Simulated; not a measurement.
# What LDA and CCSD(T) cost for CH3SZn

CH3SZn (SMILES [CH3][Zn][S]) has 6 atoms, and is taken here as neutral and with spin multiplicity 2. A run at the CCSD(T)/def2-TZVPP level (179 basis functions) needed 42 s, on 4 threads of an AMD EPYC 9R45 (Zen 5). Every run below took under five minutes.

Neighbour distances: Zn–S 2.18 Å, Zn–C 1.93 Å, C–H 1.09 Å. Single points, run with an electronic-structure code. Settings: unrestricted. Each run used 4 threads of an AMD EPYC 9R45 (Zen 5).

| Method | Basis | Energy (hartree) | Correlation energy (hartree) | Dipole (D) | Wall time | Notes |
| --- | --- | --- | --- | --- | --- | --- |
| LDA | def2-TZVPP (179 functions) | −2212.86015 | – | – | 5.5 s |  |
| BLYP-D4 | def2-TZVPP (179 functions) | −2217.58509 | – | – | 9.5 s |  |
| B97M-V | def2-TZVPP (179 functions) | −2217.05518 | – | – | 41 s |  |
| r²SCAN-D4 | def2-TZVPP (179 functions) | −2217.44993 | – | 1.84 | 29 s | also forces |
| BHLYP-D4 | def2-TZVPP (179 functions) | −2217.45238 | – | – | 18 s |  |
| HSE06-D4 | def2-TZVPP (179 functions) | −2217.06756 | – | – | 9.0 s |  |
| PBE0-D4 | def2-TZVPP (179 functions) | −2217.07932 | – | – | 9.5 s |  |
| PBE-QIDH | def2-TZVPP (179 functions) | −2216.73689 | – | – | 24 s | 15 frozen orbitals |
| MP2 | def2-QZVPP (317 functions) | −2215.92872 | −0.89244 | – | 70 s | 15 frozen orbitals |
| RPA@PBE | def2-TZVPP (179 functions) | −2216.12851 | −1.20774 | – | 22 s | 15 frozen orbitals |
| CCSD(T) | def2-TZVPP (179 functions) | −2215.82736 | −0.84584 | – | 42 s | 15 frozen orbitals |

No ratio to LDA/def2-TZVPP is drawn for the higher levels, because of different settings or searches for a lower state.

The CCSD(T)/def2-TZVPP run was launched with `dft run in.yaml --threads 4 --pin off --events-out ev --progress --plain --max-ram 10444MiB`.

Times are wall-clock times, each measured once on a host shared with other jobs, which makes it rough. The times of the program are those of a development build of December 2026. Unless noted, its times include a search for a lower state from other starts. Results belong to these settings; their convergence is not shown here.
